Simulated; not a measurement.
# LiSi: results and run times by method

LiSi has 2 atoms, and is taken here with a charge of −1 and with spin multiplicity 3, which need not be its ground state. A run at the CCSDT(Q)/aug-cc-pVDZ level (50 basis functions) needed 32 s, on 1 thread of an AMD EPYC 7B13 (Zen 3). Every run below took under a minute.

Neighbour distances: Li–Si 2.44 Å. Single points, run with an electronic-structure code. Settings: aug-cc-pVDZ (50 functions); unrestricted. Each one ran with 1 thread of an AMD EPYC 7B13 (Zen 3).

| Method | Energy (hartree) | Correlation energy (hartree) | Wall time | Notes |
| --- | --- | --- | --- | --- |
| PBE | −296.78346 | – | 9.0 s |  |
| revPBE | −296.89790 | – | 9.5 s |  |
| r²SCAN | −296.92189 | – | 18 s | also forces |
| HF | −296.35070 | – | 1.8 s |  |
| B3LYP | −296.97651 | – | 9.0 s |  |
| r²SCANh | −296.92053 | – | 19 s |  |
| ωB97M-V | −296.91441 | – | 24 s | also forces |
| B2PLYP | −296.80735 | – | 12 s | 6 frozen orbitals |
| RPA@PBE | −296.50198 | −0.17405 | 11 s | 6 frozen orbitals |
| CCSD(T) | −296.44104 | −0.09034 | 9.0 s | 6 frozen orbitals; also forces |
| CCSDT(Q) | −296.44340 | −0.09270 | 32 s | 6 frozen orbitals |

No ratio to PBE is drawn for the higher levels, because of different settings or searches for a lower state. The highest filled level lies above zero in at least one run, where the extra charge is then held only by the finite basis. ⟨S²⟩ of the unrestricted determinant reaches 2.95, against 2.00 for a pure spin state. CCSDT(Q) lies 2.36 millihartree below CCSD(T). The T1 diagnostic reaches 0.089, so coupled cluster is less dependable here than usual.

The CCSDT(Q) run was launched with `dft run in.yaml --threads 1 --pin off --events-out ev --progress --plain --max-ram 2393MiB`.

Each time is the wall time of a single run on a host shared with other jobs, which makes it rough. The program was a development build of December 2026, and later builds may differ in speed. Unless noted, its times include a search for a lower state from other starts. The results hold for the settings shown, and need not be converged.
